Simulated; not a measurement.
# How long does r²SCAN take for MnB26N27?

The system is a supercell of composition MnB26N27 with a charge of −1 per cell. A run at the r²SCAN level (54 atoms, 3×3×3 k mesh) needed 2.7 min, on 4 threads of an Arm Neoverse V2.

Cell: 54 atoms, edges of 7.669 Å, angles of 60°, 5.91 Å³ per atom. Single points with forces, stress, populations and field gradients, run with an electronic-structure code. Settings: a 3×3×3 k mesh; spin-polarised. Each one ran with 4 threads of an Arm Neoverse V2.

| Method | Basis | Gap (eV) | Largest force (eV/Å) | Net moment (μB) | Wall time | Notes |
| --- | --- | --- | --- | --- | --- | --- |
| PBE+U | PAW, 420 eV | 1.74 | 2.697 | 5.00 | 89 s | U = 3.9 eV on Mn |
| r²SCAN | PAW, 500 eV | 1.48 | 2.170 | 5.00 | 2.7 min |  |

No cost ratio is given, since the runs differ in settings. The forces show that the atoms are well away from equilibrium.

The r²SCAN run was launched with `dft run input.yaml --threads 4 --pin off --max-ram 8192MiB --backend cpu --events-out ev --progress --plain --runs-dir out`.

Times are wall-clock times, each measured once on a shared host, where other jobs can slow it. The program was a development build of December 2026, and later builds may differ in speed. With spin, its times can include a search for a lower state. Gaps lie between the cell's highest filled and lowest empty level on the k mesh. The results hold for the settings shown, and need not be converged.
